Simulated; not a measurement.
# The cost of calculations on CdNH3S

CdNH3S has 6 atoms, and is taken here with a charge of −1 and with spin multiplicity 2. A run at the PBE0/def2-TZVPD level (150 basis functions) took 2.5 s, on 2 threads of an Intel Xeon Platinum 8488C (Sapphire Rapids). Every run below took under five minutes.

Neighbour distances: Cd–S 2.33 Å, Cd–N 2.01 Å, S–H 1.34 Å, N–H 1.01 Å. Single point, run with an electronic-structure code. Settings: def2-mTZVPP (99 functions); unrestricted; core potential. ωB97X-V took 70 s on 4 threads of an Arm Neoverse V2. Result: energy −622.43137 hartree.

Another geometry was used too. Neighbour distances: Cd–S 2.34 Å, Cd–N 2.01 Å, S–H 1.35 Å, N–H 1.02 Å. Single point, run with an electronic-structure code. Settings: def2-TZVPD (150 functions); unrestricted; no search from other starts; core potential. PBE0 took 2.5 s on 2 threads of an Intel Xeon Platinum 8488C (Sapphire Rapids). Result: energy −622.35641 hartree.

The PBE0/def2-TZVPD run was launched with `dft run input.yaml --threads 2 --pin off --max-ram 5220MiB --events-out events.jsonl --progress --plain --runs-dir runs`.

Each time is the wall time of a single run on a shared host, where other jobs can slow it. The times of the program are those of a development build of December 2026. Unless noted, its times include a search for a lower state from other starts. The results hold for the settings shown, and need not be converged.
